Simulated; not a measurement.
# How long does HSE06 take for BeAl15N16H?

The system is a supercell of composition BeAl15N16H with a charge of −1 per cell. A run at the HSE06 level (33 atoms, 1×1×1 shifted k mesh) finished in 38 s, on 8 threads of an Intel Xeon Platinum 8375C (Ice Lake), building on an earlier run. Every run below took under a minute.

Cell: 33 atoms, edges of 6.260, 6.260 and 10.035 Å, angles of 90°, 90° and 120°, 10.32 Å³ per atom. Single points with forces, computed with an electronic-structure code. Settings: a 1×1×1 shifted k mesh; spin-polarised; total moment held. Hardware for each run: 8 threads of an Intel Xeon Platinum 8375C (Ice Lake).
- PBE (plane waves to 550 eV with PAW (an earlier set)): 5.2 s; gap 1.10 eV, largest force 0.008 eV/Å, net moment 1.00 μB
- r²SCAN (plane waves to 500 eV with PAW (an earlier set)): 9.1 s; gap 1.74 eV, largest force 0.272 eV/Å, net moment 1.00 μB
- HSE06 (plane waves to 420 eV with PAW (an earlier set); started from an earlier run; also populations, field gradients and analysis of states): 38 s; gap 2.50 eV, largest force 0.298 eV/Å, net moment 1.00 μB

No ratio to PBE is drawn for r²SCAN or HSE06, since the runs differ in settings. At one k point in this cell, the results of HSE06 may be off.

The HSE06 run was launched with `dft run input.yaml --threads 8 --pin off --max-ram 19783MiB --backend cpu --events-out ev --progress --plain --runs-dir out`.

Each time is the wall time of a single run on a host shared with other jobs, which makes it rough. The program was a development build of December 2026, and later builds may differ in speed. With spin, its times can include a search for a lower state. Gaps lie between the cell's highest filled and lowest empty level on the k mesh. The 1×1×1 mesh is coarse, and a denser one would cost more. The results hold for the settings shown, and need not be converged.
